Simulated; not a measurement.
# How long does CCSD(T) take for BSiH4O?

BSiH4O has 7 atoms, and is taken here with a charge of −1 and with spin multiplicity 1. A run at the CCSD(T)/def2-TZVPPD level (193 basis functions) needed 31 s, on 2 threads of an Arm Neoverse V2. Every run below took under a minute.

Neighbour distances: Si–O 1.54 Å, B–H 1.22 to 1.25 Å. No bond of normal length joins BH4 and SiO, which come within 2.02 Å. Single points, run with an electronic-structure code. Settings: def2-TZVPPD (193 functions). Each one ran with 2 threads of an Arm Neoverse V2.

| Method | Energy (hartree) | Correlation energy (hartree) | HOMO–LUMO gap (eV) | Wall time | Notes |
| --- | --- | --- | --- | --- | --- |
| PBE-D4 | −391.80399 | – | – | 1.5 s |  |
| r²SCAN-D4 | −391.98774 | – | – | 3.0 s |  |
| B3LYP-D4 | −392.11356 | – | – | 2.4 s |  |
| PBE0-D4 | −391.82911 | – | 5.28 | 2.0 s |  |
| ωB97M-V | −392.00790 | – | – | 7.5 s |  |
| CCSD(T) | −391.42425 | −0.56182 | – | 31 s | 7 frozen orbitals |

With matching settings and hardware, r²SCAN-D4 took about 2.0 times as long as PBE-D4, ωB97M-V about 5.0 times and CCSD(T) about 20 times.

The CCSD(T) run was launched with `dft run in.yaml --threads 2 --pin off --events-out ev --progress --plain --max-ram 4352MiB`.

Times are wall-clock times, each measured once on a shared host, where other jobs can slow it. The times of the program are those of a development build of December 2026. Unless noted, its times include a search for a lower state from other starts. Results belong to these settings; their convergence is not shown here.
